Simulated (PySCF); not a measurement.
# CeNH3: results and run times by method

CeNH3 has 5 atoms, and is taken here with a charge of +3 and with spin multiplicity 1. A run at the TPSSh level (62 basis functions) took 2.5 s in PySCF, on 2 threads of an Arm Neoverse V2, building on an earlier run. Every run below took under ten seconds.

Neighbour distances: Ce–N 2.47 Å, N–H 1.05 Å. Single points with forces, run with PySCF 2.14.0. Settings: Ce lcecp-1-SVP with ECP47, N def2-SVP, H def2-SVP (62 functions); density fitting; one f electron in the core, outside the multiplicity; started from an earlier run. Each one ran with 2 threads of an Arm Neoverse V2.
- PBE: 1.8 s; energy −87.42457 hartree, HOMO–LUMO gap 4.74 eV
- HF: 0.80 s; energy −86.80922 hartree, HOMO–LUMO gap 14.12 eV
- TPSSh: 2.5 s; energy −87.49552 hartree, HOMO–LUMO gap 5.91 eV
- ωB97X: 2.1 s; energy −87.48158 hartree, HOMO–LUMO gap 11.88 eV

No ratio to PBE is drawn for TPSSh or ωB97X, because of a start from an earlier run.

Another geometry was used too. Neighbour distances: Ce–N 2.45 Å, N–H 1.04 Å. Single point with forces, run with PySCF 2.14.0. Settings: Ce lcecp-1-SVP with ECP47, N def2-SVP, H def2-SVP (62 functions); density fitting; one f electron in the core, outside the multiplicity; started from an earlier run. r²SCAN took 3.1 s on 2 threads of an Intel Xeon Platinum 8375C (Ice Lake). Result: energy −87.47002 hartree, HOMO–LUMO gap 5.67 eV.

The TPSSh run was launched with `OMP_NUM_THREADS=2 python run.py`.

Times are wall-clock times, each measured once on a shared host, where other jobs can slow it. Results belong to these settings; their convergence is not shown here.
